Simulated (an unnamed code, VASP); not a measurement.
# Ba6Hf3Ti3O18 at 3 levels of theory: results, times and hardware

The system is an interface cell of composition Ba6Hf3Ti3O18. A run at the HSE06 level (30 atoms, 4×4×1 k mesh) finished in 2.0 min in the unnamed code, on 8 threads of an Arm Neoverse V2.

Cell: 30 atoms, edges of 4.207, 4.207 and 24.353 Å, angles of 90°. Single points, run with the unnamed code. Settings: no spin polarisation. Each run used 8 threads of an Arm Neoverse V2.

| Method | Basis | k mesh | Gap (eV) | Largest force (eV/Å) | Wall time | Notes |
| --- | --- | --- | --- | --- | --- | --- |
| r²SCAN | PAW (an earlier set), 500 eV | 6×6×1 | 1.97 | 0.036 | 37 s | also forces and fields on a grid |
| HSE06 | PAW (an earlier set), 420 eV | 4×4×1 | 3.03 | – | 2.0 min |  |

No cost ratio is given, since the runs differ in settings.

The cell is the same as above. Single point with forces, stress and fields on a grid, run with VASP 6.6.1. Settings: plane waves to 520 eV with PAW (Ba_sv, Hf_pv, O, Ti_sv); a 6×6×1 k mesh; no spin polarisation. PBE result: gap 1.59 eV, largest force 0.201 eV/Å.

The HSE06 run was launched with `dft run input.yaml --threads 8 --pin off --max-ram 22528MiB --backend cpu --events-out ev --progress --plain --runs-dir out`.

Each time is the wall time of a single run on a shared host, where other jobs can slow it. The unnamed code was a development build of December 2026, and later builds may differ in speed. Gaps lie between the cell's highest filled and lowest empty level on the k mesh. The results hold for the settings shown, and need not be converged.
